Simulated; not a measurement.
# How long does r²SCANh take for CH2ClNSe?

CH2ClNSe (SMILES N=C(Cl)[SeH]) has 6 atoms, and is taken here as neutral and with spin multiplicity 3, which need not be its ground state. A run at the r²SCANh-D3(BJ)/x2c-TZVPPall level (180 basis functions) took 43 s, on 2 threads of an Arm Neoverse V1. Every run below took under a minute.

Neighbour distances include: C–Se 1.92 Å, C–Cl 1.73 Å, C–N 1.25 Å, Se–H 1.46 Å. Single point, computed with an electronic-structure code. Settings: def2-mTZVPP (116 functions); unrestricted. r²SCAN took 29 s on 2 threads of an Arm Neoverse V1. Result: energy −2955.57514 hartree.

Another geometry was used too. Neighbour distances include: C–Se 1.88 Å, C–Cl 1.59 Å, C–N 1.27 Å, Se–H 1.50 Å. The geometry need not be a minimum. Single point, run with an electronic-structure code. Settings: x2c-TZVPPall (180 functions); unrestricted. r²SCANh-D3(BJ) took 43 s on 2 threads of an Arm Neoverse V1. Result: energy −2985.36012 hartree.

The r²SCANh-D3(BJ)/x2c-TZVPPall run was launched with `dft run in.yaml --threads 2 --pin off --events-out ev --progress --plain --max-ram 4352MiB`.

Times are wall-clock times, each measured once on a host shared with other jobs, which makes it rough. The times of the program are those of a development build of December 2026. Unless noted, its times include a search for a lower state from other starts. Results belong to these settings; their convergence is not shown here.
